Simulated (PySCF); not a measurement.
# What HF and B2PLYP cost for TiHOBrF2

TiHOBrF2 has 6 atoms, and is taken here with a charge of +1 and with spin multiplicity 2. A run at the B2PLYP/def2-SVP level (110 basis functions) needed 2.2 min in PySCF, on 1 thread of an Arm Neoverse V1. Every run below took under five minutes.

Neighbour distances: Ti–Br 2.35 Å, Ti–F 1.74 Å, Ti–O 1.76 Å, O–H 0.96 Å. Single points, computed with PySCF 2.14.0. Settings: unrestricted. Each run used 1 thread of an Arm Neoverse V1.
- HF (3-21G, 78 functions): 3.3 s; energy −3677.02233 hartree
- B3LYP (def2-SVP, 110 functions): 90 s; energy −3698.40041 hartree
- BHLYP (def2-SVP, 110 functions): 2.1 min; energy −3698.17328 hartree
- ωB97X (def2-SVP, 110 functions): 4.1 min; energy −3698.30601 hartree
- B2PLYP (def2-SVP, 110 functions; 17 frozen orbitals): 2.2 min; energy −3697.55493 hartree

At the same numerical settings on the same kind of machine, B2PLYP/def2-SVP took about 1.5 times as long as B3LYP/def2-SVP.

The B2PLYP/def2-SVP run was launched with `OMP_NUM_THREADS=1 python job.py`.

Times are wall-clock times, each measured once on a shared host, where other jobs can slow it. Results belong to these settings; their convergence is not shown here.
